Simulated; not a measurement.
# Timings for RuSiH2: PBE, CCSDT(Q) and more

RuSiH2 has 4 atoms, and is taken here as neutral and with spin multiplicity 3, which need not be its ground state. A run at the CCSDT(Q)/def2-SVP level (59 basis functions) needed 3.8 min, on 1 thread of an Arm Neoverse V2. Every run below took under five minutes.

Neighbour distances: Ru–Si 2.17 Å, Si–H 1.50 Å. Single points, run with an electronic-structure code. Settings: def2-SVP (59 functions); unrestricted; core potential. Each run used 1 thread of an Arm Neoverse V2.

| Method | Energy (hartree) | Correlation energy (hartree) | Wall time | Notes |
| --- | --- | --- | --- | --- |
| PBE | −385.26707 | – | 28 s |  |
| r²SCAN | −385.40510 | – | 50 s |  |
| HF | −384.05173 | – | 8.5 s |  |
| B3LYP | −385.44619 | – | 8.0 s |  |
| PBE0 | −385.25402 | – | 7.5 s |  |
| ωB97M-V | −385.26319 | – | 86 s |  |
| B2PLYP | −385.04430 | – | 25 s | 9 frozen orbitals |
| MP2 | −384.29735 | −0.24558 | 11 s | 9 frozen orbitals; density fitting; also forces |
| RPA@PBE | −384.48349 | −0.50245 | 30 s | 9 frozen orbitals |
| CCSD(T) | −384.34812 | −0.29639 | 53 s | 9 frozen orbitals |
| CCSDT(Q) | −384.35310 | −0.30136 | 3.8 min | 9 frozen orbitals |

No ratio to PBE is drawn for the higher levels, because of different settings or searches for a lower state. ⟨S²⟩ of the unrestricted determinant reaches 2.84, against 2.00 for a pure spin state. CCSDT(Q) lies 4.98 millihartree below CCSD(T). The T1 diagnostic reaches 0.088, so coupled cluster is less dependable here than usual.

The CCSDT(Q) run was launched with `dft run in.yaml --threads 1 --pin off --events-out ev --progress --plain --max-ram 2393MiB`.

Times are wall-clock times, each measured once on a host shared with other jobs, which makes it rough. The times of the program are those of a development build of December 2026. Unless noted, its times include a search for a lower state from other starts. The results hold for the settings shown, and need not be converged.
